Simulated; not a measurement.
C2HGaO at 2 levels of theory: results, times and hardware

C2HGaO has 5 atoms, and is taken here with a charge of −1 and with spin multiplicity 2. A run at the r²SCAN-D4/def2-SVPD level (109 basis functions) finished in 3.6 s, on 2 threads of an Arm Neoverse V1. Every run below took under ten seconds.

Neighbour distances: Ga–C 2.00 Å, C–O 1.21 Å, C–C 1.27 Å. No bond of normal length joins C2GaO and H, which come within 2.10 Å. Single points, computed with an electronic-structure code. Settings: unrestricted. Hardware for each run: 2 threads of an Arm Neoverse V1.

Method     Basis                      Energy (hartree)  Wall time  Notes
r²SCAN-D4  def2-SVPD (109 functions)  −2076.39325       3.6 s      no search from other starts
HF         STO-3G (34 functions)      −2049.93273       6.3 s

No ratio is drawn from the two times, since the runs differ in settings. ⟨S²⟩ of the unrestricted determinant reaches 2.55, against 0.75 for a pure spin state.

The r²SCAN-D4/def2-SVPD run was launched with:
    dft run input.yaml --threads 2 --pin off --max-ram 4350MiB --events-out events.jsonl --progress --plain --runs-dir runs

Times are wall-clock times, each measured once on a host shared with other jobs, which makes it rough. The program was a development build of December 2026, and later builds may differ in speed. Unless noted, its times include a search for a lower state from other starts. The results hold for the settings shown, and need not be converged.
